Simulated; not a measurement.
# How long does r²SCAN take for BGeNHCl2?

BGeNHCl2 (SMILES N=[B][Ge]([Cl])[Cl]) has 6 atoms, and is taken here as neutral and with spin multiplicity 2. A run at the r²SCAN-D4/def2-SVP level (101 basis functions) needed 3.6 s, on 2 threads of an Intel Xeon Platinum 8259CL (Cascade Lake).

Neighbour distances: Ge–Cl 2.18 Å, B–Ge 2.10 Å, B–N 1.24 Å, N–H 0.99 Å. Single points, computed with an electronic-structure code. Settings: unrestricted. Each run used 2 threads of an Intel Xeon Platinum 8259CL (Cascade Lake).

| Method | Basis | Energy (hartree) | Wall time | Notes |
| --- | --- | --- | --- | --- |
| r²SCAN-D4 | def2-SVP (101 functions) | −3076.95539 | 3.6 s | no search from other starts |
| HF | STO-3G (47 functions) | −3039.69751 | 0.91 s |  |

No ratio is drawn from the two times, since the runs differ in settings.

The r²SCAN-D4/def2-SVP run was launched with `dft run input.yaml --threads 2 --pin off --max-ram 4350MiB --events-out events.jsonl --progress --plain --runs-dir runs`.

Times are wall-clock times, each measured once on a shared host, where other jobs can slow it. The program was a development build of December 2026, and later builds may differ in speed. Unless noted, its times include a search for a lower state from other starts. The results hold for the settings shown, and need not be converged.
